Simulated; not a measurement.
# Timings for BSi2SbH6: HF and r²SCAN

BSi2SbH6 has 10 atoms, and is taken here as neutral and with spin multiplicity 1. A run at the r²SCAN-D4/def2-SVP level (106 basis functions) took 1.2 s, on 2 threads of an Intel Xeon 6975P-C (Granite Rapids). Every run below took under ten seconds.

Neighbour distances: B–Sb 2.05 Å, B–Si 1.96 Å, Si–H 1.48 Å. Single points, run with an electronic-structure code. Hardware for each run: 2 threads of an Intel Xeon 6975P-C (Granite Rapids).

| Method | Basis | Energy (hartree) | HOMO–LUMO gap (eV) | Wall time | Notes |
| --- | --- | --- | --- | --- | --- |
| r²SCAN-D4 | def2-SVP (106 functions) | −847.44934 | 1.07 | 1.2 s | no search from other starts; core potential |
| HF | STO-3G (56 functions) | −6850.38684 | – | 0.38 s |  |

No ratio is drawn from the two times, since the runs differ in settings.

The r²SCAN-D4/def2-SVP run was launched with `dft run input.yaml --threads 2 --pin off --max-ram 4350MiB --events-out events.jsonl --progress --plain --runs-dir runs`.

Each time is the wall time of a single run on a host shared with other jobs, which makes it rough. The program was a development build of December 2026, and later builds may differ in speed. Unless noted, its times include a search for a lower state from other starts. Results belong to these settings; their convergence is not shown here.
